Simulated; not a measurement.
# NaGaSi3H6 at 2 levels of theory: results, times and hardware

NaGaSi3H6 has 11 atoms, and is taken here as neutral and with spin multiplicity 1. A run at the r²SCAN-D4/def2-SVP level (131 basis functions) took 13 s, on 2 threads of an AMD EPYC (Zen 3). Every run below took under a minute.

Neighbour distances include: Ga–Si 2.59 Å, Si–Si 2.32 to 2.39 Å, Na–Si 2.80 Å, Si–H 1.47 to 1.51 Å. Single points, run with an electronic-structure code. Each run used 2 threads of an AMD EPYC (Zen 3).
- r²SCAN-D4 (def2-SVP, 131 functions; no search from other starts): 13 s; energy −2958.36183 hartree
- HF (STO-3G, 60 functions): 17 s; energy −2920.62606 hartree

No cost ratio is given, since the runs differ in settings.

The r²SCAN-D4/def2-SVP run was launched with `dft run input.yaml --threads 2 --pin off --max-ram 4350MiB --events-out events.jsonl --progress --plain --runs-dir runs`.

Times are wall-clock times, each measured once on a host shared with other jobs, which makes it rough. The program was a development build of December 2026, and later builds may differ in speed. Unless noted, its times include a search for a lower state from other starts. Results belong to these settings; their convergence is not shown here.
